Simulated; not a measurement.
# The cost of calculations on Mg8BO8

The system is a supercell of composition Mg8BO8. A relaxation of the atoms at the r²SCAN-D3(BJ) level (17 atoms, 2×2×2 k mesh) finished in 3.9 min, on 4 threads of an Arm Neoverse V2. Every run below took under five minutes.

Starting cell: 17 atoms, edges of 6.088 Å, angles of 60°, 9.39 Å³ per atom. Relaxation of the atoms, computed with an electronic-structure code. Settings: plane waves to 500 eV with PAW (an earlier set); a 2×2×2 k mesh; spin-polarised. r²SCAN-D3(BJ) took 3.9 min on 4 threads of an Arm Neoverse V2. Result: no gap, net moment 1.00 μB.

Another structure of this composition, at the start: 17 atoms, edges of 5.771 Å, angles of 60°, 8.00 Å³ per atom. Relaxation of the atoms, run with an electronic-structure code. Settings: plane waves to 420 eV with PAW (an earlier set); a 2×2×2 k mesh; spin-polarised. PBE took 82 s on 2 threads of an Arm Neoverse V1. Result: gap 0.45 eV, net moment 1.00 μB.

The r²SCAN-D3(BJ) run was launched with `dft run input.yaml --threads 4 --pin off --max-ram 10240MiB --backend cpu --events-out ev --progress --plain --runs-dir out`.

Times are wall-clock times, each measured once on a shared host, where other jobs can slow it. The program was a development build of December 2026, and later builds may differ in speed. Gaps lie between the cell's highest filled and lowest empty level on the k mesh. The 2×2×2 mesh is coarse, and a denser one would cost more. Some runs may not have reached the lowest state. Results belong to these settings; their convergence is not shown here.
